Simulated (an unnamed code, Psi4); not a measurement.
# What PBE and CCSD(T) cost for BiH2I

BiH2I has 4 atoms, and is taken here as neutral and with spin multiplicity 1. A run at the CCSD(T)/def2-TZVPP level (128 basis functions) needed 28 s in the unnamed code, on 4 threads of an Intel Xeon at 2.5 GHz, building on an earlier run. Every run below took under five minutes.

Neighbour distances: Bi–I 2.84 Å, Bi–H 1.81 Å. Single points, run with the unnamed code. Settings: no search from other starts; core potential; started from an earlier run. Each one ran with 4 threads of an Intel Xeon at 2.5 GHz.

| Method | Basis | Energy (hartree) | Correlation energy (hartree) | HOMO–LUMO gap (eV) | Dipole (D) | Wall time | Notes |
| --- | --- | --- | --- | --- | --- | --- | --- |
| BLYP-D4 | def2-TZVP (112 functions) | −513.49026 | – | 3.05 | – | 3.0 s |  |
| PBE-D4 | def2-TZVP (112 functions) | −513.58533 | – | 3.13 | – | 2.4 s |  |
| r²SCAN-D4 | def2-TZVP (112 functions) | −513.78480 | – | 3.56 | 2.95 | 5.5 s | also forces |
| HF | def2-TZVP (112 functions) | −511.40336 | – | 10.00 | – | 2.9 s |  |
| B3LYP-D4 | def2-TZVP (112 functions) | −513.74954 | – | 4.44 | – | 2.7 s |  |
| BHLYP-D4 | def2-TZVP (112 functions) | −513.40527 | – | 6.53 | – | 3.7 s |  |
| ωB97M-V | def2-TZVP (112 functions) | −513.46946 | – | 8.63 | – | 7.5 s |  |
| B2PLYP | def2-TZVP (112 functions) | −513.16599 | – | – | – | 6.5 s | 8 frozen orbitals |
| MP2 | def2-TZVP (112 functions) | −512.33371 | −0.93033 | – | – | 4.3 s | 8 frozen orbitals |
| RPA@PBE | def2-TZVP (112 functions) | −512.56090 | −1.18889 | – | – | 5.5 s | 8 frozen orbitals |
| CCSD(T) | def2-TZVPP (128 functions) | −512.31713 | −0.91336 | – | – | 28 s | 8 frozen orbitals |

No ratio to PBE-D4/def2-TZVP is drawn for the higher levels, because of different settings or a start from an earlier run.

Another geometry was used too. Neighbour distances: Bi–I 2.76 Å, Bi–H 1.78 Å. Single points, run with Psi4 1.11. Settings: def2-TZVP (112 functions); core potential.

| Method | Energy (hartree) | Correlation energy (hartree) | HOMO–LUMO gap (eV) | Dipole (D) | Notes |
| --- | --- | --- | --- | --- | --- |
| PBE | −513.58002 | – | 3.34 | 2.70 |  |
| HF | −511.40235 | – | 10.21 | 3.26 | also forces |
| ωB97M-V | −513.46958 | – | 8.85 | 2.96 |  |
| DSD-PBEP86 | −512.87297 | – | – | – | 8 frozen orbitals; density fitting for correlation |
| MP2 | −512.33426 | −0.93190 | – | – | 8 frozen orbitals |
| MP3 | −512.26779 | −0.86544 | – | – | 8 frozen orbitals |
| CCSD | −512.28763 | −0.88528 | – | – | 8 frozen orbitals |

No ratio to PBE is drawn for the higher levels, since the runs differ in hardware or settings. MP2 gives 105 % of the correlation energy of CCSD.

The starting geometry is the same as just above. Geometry optimisations, run with the unnamed code. Settings: core potential.

| Method | Basis | Energy (hartree) | Correlation energy (hartree) | HOMO–LUMO gap (eV) | Dipole (D) | Wall time | Hardware | Notes |
| --- | --- | --- | --- | --- | --- | --- | --- | --- |
| PBE-D4 | def2-TZVP (112 functions) | −513.58533 | – | 3.13 | 2.81 | 12 s | 4 threads, Intel Xeon at 2.5 GHz | no search from other starts |
| PBE0-D4 | def2-SVPD (83 functions) | −513.56682 | – | – | 3.01 | 16 s | 1 thread, Intel Xeon 6975P-C (Granite Rapids) |  |
| MP2 | def2-SVPD (83 functions) | −511.64265 | −0.25684 | – | – | 50 s | 1 thread, Arm Neoverse N1 |  |

No ratio to PBE-D4/def2-TZVP is drawn for PBE0-D4/def2-SVPD or MP2/def2-SVPD, since the runs differ in hardware and settings.

The CCSD(T)/def2-TZVPP run was launched with `dft run in.yaml --threads 4 --pin off --events-out ev --progress --plain --max-ram 3916MiB`.

Each time is the wall time of a single run on a shared host, where other jobs can slow it. The times of the unnamed code are those of a development build of December 2026. Unless noted, its times include a search for a lower state from other starts. The results hold for the settings shown, and need not be converged.
